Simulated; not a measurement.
How long does CCSD(T) take for C3H7Cl?

C3H7Cl (SMILES CC(C)Cl) has 11 atoms, and is taken here as neutral and with spin multiplicity 3, which need not be its ground state. A run at the CCSD(T)/def2-SVP level (95 basis functions) took 2.6 min, on 1 thread of an Arm Neoverse V2. Every run below took under five minutes.

Neighbour distances: C–Cl 1.80 Å, C–C 1.51 Å, C–H 1.09 Å. Single points, computed with an electronic-structure code. Settings: def2-SVP (95 functions); unrestricted. Each run used 1 thread of an Arm Neoverse V2.

Method   Energy (hartree)  Correlation energy (hartree)  Wall time  Notes
BLYP     −578.16269        –                             29 s
PBE      −577.89200        –                             26 s
r²SCAN   −578.14392        –                             80 s
HF       −576.69582        –                             12 s
B3LYP    −578.26477        –                             36 s
HSE06    −577.93597        –                             32 s
PBE0     −577.95118        –                             35 s
B2PLYP   −577.94518        –                             37 s       8 frozen orbitals
MP2      −577.25015        −0.55433                      16 s       8 frozen orbitals
RPA@PBE  −577.61473        −0.97345                      46 s       8 frozen orbitals
CCSD(T)  −577.32669        −0.63088                      2.6 min    8 frozen orbitals

No ratio to PBE is drawn for the higher levels, because of different settings or searches for a lower state. MP2 gives 88 % of the correlation energy of CCSD(T).

The CCSD(T) run was launched with:
    dft run input.yaml --threads 1 --pin off --max-ram 3480MiB --events-out events.jsonl --progress --plain --runs-dir runs

Times are wall-clock times, each measured once on a shared host, where other jobs can slow it. The times of the program are those of a development build of December 2026. Unless noted, its times include a search for a lower state from other starts. Results belong to these settings; their convergence is not shown here.
